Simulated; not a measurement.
# ZnNH5O2 at 12 levels of theory: results, times and hardware

ZnNH5O2 has 9 atoms, and is taken here as neutral and with spin multiplicity 1. A run at the CCSD(T)/def2-TZVPP level (227 basis functions) finished in 86 s, on 8 threads of an Arm Neoverse V1.

Neighbour distances: Zn–O 1.78 Å, Zn–N 1.86 Å, O–H 0.96 to 0.98 Å, N–H 1.01 Å. No bond of normal length joins ZnNH3O and H2O, which come within 1.93 Å. The geometry need not be a minimum. Single points, run with an electronic-structure code. Hardware for each run: 8 threads of an Arm Neoverse V1.

| Method | Basis | Energy (hartree) | Correlation energy (hartree) | HOMO–LUMO gap (eV) | Wall time | Notes |
| --- | --- | --- | --- | --- | --- | --- |
| BLYP-D4 | def2-TZVPP (227 functions) | −1987.79507 | – | – | 1.5 s |  |
| PBE-D4 | def2-TZVPP (227 functions) | −1987.25386 | – | – | 1.4 s |  |
| B97M-V | def2-TZVPP (227 functions) | −1987.32548 | – | – | 5.5 s |  |
| r²SCAN-D4 | def2-TZVPP (227 functions) | −1987.62656 | – | – | 2.8 s |  |
| HF | STO-3G (38 functions) | −1961.55635 | – | – | 0.40 s |  |
| B3LYP-D4 | def2-TZVPP (227 functions) | −1987.80678 | – | – | 2.6 s |  |
| PBE0-D4 | def2-TZVPP (227 functions) | −1987.27041 | – | 6.95 | 2.6 s |  |
| ωB97M-V | def2-TZVPP (227 functions) | −1987.57274 | – | – | 5.5 s |  |
| B2PLYP | def2-TZVPP (227 functions) | −1987.32461 | – | – | 4.4 s | 12 frozen orbitals |
| MP2 | def2-QZVPP (421 functions) | −1986.40687 | −1.33989 | – | 19 s | 12 frozen orbitals |
| RPA@PBE | def2-TZVPP (227 functions) | −1986.70674 | −1.76904 | – | 4.5 s | 12 frozen orbitals |
| CCSD(T) | def2-TZVPP (227 functions) | −1986.26406 | −1.25035 | – | 86 s | 12 frozen orbitals |

No ratio to PBE-D4/def2-TZVPP is drawn for the higher levels, because of different settings or possibly different loads on the hosts.

The CCSD(T)/def2-TZVPP run was launched with `dft run in.yaml --threads 8 --pin off --events-out ev --progress --plain --max-ram 19148MiB`.

Times are wall-clock times, each measured once on a shared host, where other jobs can slow it. The program was a development build of December 2026, and later builds may differ in speed. Unless noted, its times include a search for a lower state from other starts. Results belong to these settings; their convergence is not shown here.
